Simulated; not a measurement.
# Timings for CH5AsN2Si: BLYP, CCSD(T) and more

CH5AsN2Si has 10 atoms, and is taken here as neutral and with spin multiplicity 1. A run at the CCSD(T)/def2-TZVPP level (253 basis functions) finished in 2.5 min, on 4 threads of an Intel Xeon Platinum 8259CL (Cascade Lake). Every run below took under five minutes.

Neighbour distances include: Si–As 2.82 Å, As–N 1.86 Å, C–As 2.04 Å, Si–N 1.72 Å. Single points, run with an electronic-structure code. Hardware for each run: 4 threads of an Intel Xeon Platinum 8259CL (Cascade Lake).

| Method | Basis | Energy (hartree) | Correlation energy (hartree) | HOMO–LUMO gap (eV) | Dipole (D) | Wall time | Notes |
| --- | --- | --- | --- | --- | --- | --- | --- |
| BLYP-D4 | def2-TZVPP (253 functions) | −2676.05893 | – | 3.26 | – | 2.3 s |  |
| revPBE-D4 | def2-TZVPP (253 functions) | −2675.78687 | – | 3.25 | – | 2.3 s |  |
| B97M-V | def2-TZVPP (253 functions) | −2675.53470 | – | 3.75 | – | 7.0 s |  |
| r²SCAN-D4 | def2-TZVPP (253 functions) | −2675.92160 | – | 3.58 | 1.71 | 4.8 s | also forces |
| HSE06-D4 | def2-TZVPP (253 functions) | −2675.46465 | – | 4.56 | – | 4.2 s |  |
| PBE0-D4 | def2-TZVPP (253 functions) | −2675.47741 | – | 5.32 | – | 4.2 s |  |
| r²SCANh-D4 | def2-TZVPP (253 functions) | −2675.90434 | – | 4.38 | – | 5.5 s |  |
| B2PLYP | def2-TZVPP (253 functions) | −2675.42605 | – | – | – | 7.0 s | 17 frozen orbitals |
| MP2 | def2-QZVPP (480 functions) | −2674.19864 | −1.27778 | – | – | 32 s | 17 frozen orbitals |
| RPA@PBE | def2-TZVPP (253 functions) | −2674.30288 | −1.51900 | – | – | 6.0 s | 17 frozen orbitals |
| CCSD(T) | def2-TZVPP (253 functions) | −2673.88145 | −1.02194 | – | – | 2.5 min | 17 frozen orbitals |

At the same numerical settings on the same kind of machine, B2PLYP/def2-TZVPP took about 3.0 times as long as BLYP-D4/def2-TZVPP, RPA@PBE/def2-TZVPP about 2.6 times and CCSD(T)/def2-TZVPP about 64 times. No ratio to BLYP-D4/def2-TZVPP is drawn for r²SCAN-D4/def2-TZVPP or MP2/def2-QZVPP, since the runs differ in settings.

The CCSD(T)/def2-TZVPP run was launched with `dft run in.yaml --threads 4 --pin off --events-out ev --progress --plain --max-ram 10444MiB`.

Times are wall-clock times, each measured once on a shared host, where other jobs can slow it. The times of the program are those of a development build of December 2026. Unless noted, its times include a search for a lower state from other starts. The results hold for the settings shown, and need not be converged.
